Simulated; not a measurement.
# The cost of calculations on CH6ClSi

CH6ClSi (SMILES [CH3-].[SiH3]Cl) has 9 atoms, and is taken here with a charge of −1 and with spin multiplicity 1. A run at the CCSD(T)/def2-TZVP level (141 basis functions) took 43 s, on 1 thread of an Intel Xeon at 2.5 GHz (Skylake/Cascade Lake). Every run below took under a minute.

Neighbour distances: Si–Cl 2.05 Å, Si–H 1.48 Å, C–H 1.15 Å. No bond of normal length joins SiH3Cl and CH3, which come within 2.09 Å. Single points, computed with an electronic-structure code. Settings: def2-TZVP (141 functions). Hardware for each run: 1 thread of an Intel Xeon at 2.5 GHz (Skylake/Cascade Lake).
- PBE: 6.0 s; energy −790.99627 hartree
- revPBE-D3(BJ): 7.2 s; energy −791.25877 hartree
- HF: 3.3 s; energy −789.76195 hartree
- LC-ωPBE: 6.3 s; energy −791.16110 hartree
- revPBE0-D3(BJ): 6.6 s; energy −791.26784 hartree
- CCSD(T) (11 frozen orbitals): 43 s; energy −790.34882 hartree, correlation energy −0.58687 hartree

With matching settings and hardware, revPBE0-D3(BJ) took about 2.0 times as long as HF. No ratio to HF is drawn for CCSD(T), since the runs differ in settings.

The CCSD(T) run was launched with `dft run molecule.yaml --threads 1 --pin off --max-ram 2610MiB --events-out events.jsonl --progress --plain --runs-dir runs`.

Times are wall-clock times, each measured once on a shared host, where other jobs can slow it. The times of the program are those of a development build of December 2026. Unless noted, its times include a search for a lower state from other starts. Results belong to these settings; their convergence is not shown here.
